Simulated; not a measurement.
What PBE and CCSD(T) cost for PbSe2

PbSe2 has 3 atoms, and is taken here with a charge of +1 and with spin multiplicity 2. A run at the CCSD(T)/def2-SVP level (90 basis functions) needed 4.5 s, on 4 threads of an Arm Neoverse V2, building on an earlier run. Every run below took under ten seconds.

Neighbour distances: Pb–Se 2.72 Å, Se–Se 2.29 Å. Single points, computed with an electronic-structure code. Settings: unrestricted; no search from other starts; core potential; started from an earlier run. Each one ran with 4 threads of an Arm Neoverse V2.

Method        Basis                      Energy (hartree)  Correlation energy (hartree)  Wall time  Notes
PBE-D4        def2-TZVP (146 functions)  −4995.12929       –                             1.9 s
r²SCAN-D4     def2-TZVP (146 functions)  −4995.87119       –                             5.5 s      also forces
HF            def2-TZVP (146 functions)  −4991.36154       –                             2.9 s
CAM-B3LYP-D4  def2-TZVP (146 functions)  −4996.00832       –                             3.8 s
HSE06-D4      def2-TZVP (146 functions)  −4995.24586       –                             3.1 s
PBE0-D4       def2-TZVP (146 functions)  −4995.23952       –                             3.4 s
PBE-QIDH      def2-TZVP (146 functions)  −4994.36846       –                             4.8 s      22 frozen orbitals
MP2           def2-TZVP (146 functions)  −4992.25725       −0.89571                      3.8 s      22 frozen orbitals
RPA@PBE       def2-TZVP (146 functions)  −4992.53514       −1.22999                      3.3 s      22 frozen orbitals
CCSD(T)       def2-SVP (90 functions)    −4991.31222       −0.55707                      4.5 s      22 frozen orbitals

No ratio to PBE-D4/def2-TZVP is drawn for the higher levels, because of different settings or a start from an earlier run.

The CCSD(T)/def2-SVP run was launched with:
    dft run in.yaml --threads 4 --pin off --events-out ev --progress --plain --max-ram 3916MiB

Times are wall-clock times, each measured once on a host shared with other jobs, which makes it rough. The times of the program are those of a development build of December 2026. The results hold for the settings shown, and need not be converged.
